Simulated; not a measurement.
# The cost of calculations on CrO5

CrO5 has 6 atoms, and is taken here as neutral and with spin multiplicity 1. A run at the PBE0-D4/def2-SVPD level (149 basis functions) took 2.6 s, on 4 threads of an Intel Xeon Platinum 8488C (Sapphire Rapids). Every run below took under a minute.

Neighbour distances: Cr–O 1.56 to 1.99 Å, O–O 1.19 Å. Single points, computed with an electronic-structure code. Hardware for each run: 4 threads of an Intel Xeon Platinum 8488C (Sapphire Rapids).

| Method | Basis | Energy (hartree) | Wall time | Notes |
| --- | --- | --- | --- | --- |
| LDA | def2-TZVPPD | −1415.82729 | 7.3 s |  |
| PBE-D4 | def2-TZVPPD | −1420.10474 | 11 s |  |
| r²SCAN-D4 | def2-TZVPPD | −1420.45638 | 13 s |  |
| B3LYP-D4 | def2-TZVPPD | −1420.62740 | 8.1 s |  |
| PBE0-D4 | def2-SVPD (149 functions) | −1419.38908 | 2.6 s |  |
| ωB97M-V | def2-TZVPPD | −1420.40432 | 27 s |  |
| B2PLYP | def2-TZVPPD | −1420.29035 | 10 s | 10 frozen orbitals |

On like hardware and at like settings, r²SCAN-D4/def2-TZVPPD took about 1.2 times as long as PBE-D4/def2-TZVPPD, ωB97M-V/def2-TZVPPD about 2.3 times and B2PLYP/def2-TZVPPD about 0.87 times. A ratio under one can come from fewer iterations or a quieter host. No ratio to PBE-D4/def2-TZVPPD is drawn for PBE0-D4/def2-SVPD, since the runs differ in settings.

The PBE0-D4/def2-SVPD run was launched with `dft run input.yaml --threads 4 --pin off --max-ram 10240MiB --backend cpu --events-out ev --progress --plain --runs-dir out`.

Times are wall-clock times, each measured once on a shared host, where other jobs can slow it. The program was a development build of December 2026, and later builds may differ in speed. Unless noted, its times include a search for a lower state from other starts. Results belong to these settings; their convergence is not shown here.
